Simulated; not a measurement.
# Timings for ZrTeS: PBE, HSE06 and more

The system is a slab of composition ZrTeS. A run at the HSE06 level (3 atoms, 6×6×1 k mesh) took 52 s, on one NVIDIA H100 GPU and 2 threads of an AMD EPYC 7R13 (Zen 3).

Cell: 3 atoms, edges of 3.857, 3.857 and 30.898 Å, angles of 90°, 90° and 120°. Single points with forces, stress and bands on a path, run with an electronic-structure code. Settings: no spin polarisation.

| Method | Basis | k mesh | Gap (eV) | Largest force (eV/Å) | Wall time | Hardware | Notes |
| --- | --- | --- | --- | --- | --- | --- | --- |
| PBE | PAW, 420 eV | 12×12×1 | 0.04 | 0.202 | 11 s | 2 threads, AMD EPYC 7R13 (Zen 3) | also fields on a grid |
| r²SCAN | PAW, 500 eV | 12×12×1 | 0.26 | 0.004 | 19 s | 2 threads, AMD EPYC 7R13 (Zen 3) |  |
| HSE06 | PAW, 420 eV | 6×6×1 | 0.52 | 0.195 | 52 s | 1 × NVIDIA H100 + 2 threads, AMD EPYC 7R13 (Zen 3) |  |
| PBE0 | PAW, 420 eV | 6×6×1 | 1.14 | 0.208 | 44 s | 1 × NVIDIA H100 + 2 threads, AMD EPYC 7R13 (Zen 3) |  |

No ratio to PBE is drawn for r²SCAN, HSE06 or PBE0, since the runs differ in hardware or settings.

The starting cell is the same as above. Relaxation of the atoms and part of the cell, computed with an electronic-structure code. Settings: plane waves to 420 eV with PAW; a 6×6×1 k mesh; no spin polarisation. HSE06 took 2.7 min on one NVIDIA H100 GPU and 2 threads of an AMD EPYC 7R13 (Zen 3). Result: gap 0.53 eV.

Another structure of this composition, at the start: 3 atoms, edges of 3.750, 3.750 and 31.427 Å, angles of 90°, 90° and 120°. Relaxations of the atoms and part of the cell, run with an electronic-structure code. Settings: a 12×12×1 k mesh; no spin polarisation. Hardware for each run: one NVIDIA H100 GPU and 2 threads of an AMD EPYC 7R13 (Zen 3).

| Method | Basis | Gap (eV) | Wall time |
| --- | --- | --- | --- |
| LDA | PAW, 420 eV | 0.16 | 30 s |
| r²SCAN | PAW, 500 eV | 0.64 | 33 s |

No cost ratio is given, since the runs differ in settings. A busy host probably lengthened the runs of LDA and r²SCAN.

The r²SCAN (single point) run was launched with `dft run input.yaml --threads 2 --pin off --max-ram 20275MiB --backend cpu --events-out ev --progress --plain --runs-dir out`.

Each time is the wall time of a single run on a shared host, where other jobs can slow it. Other jobs may have used the GPU too. The times of the program are those of a development build of December 2026. Gaps lie between the cell's highest filled and lowest empty level on the k mesh. Results belong to these settings; their convergence is not shown here.
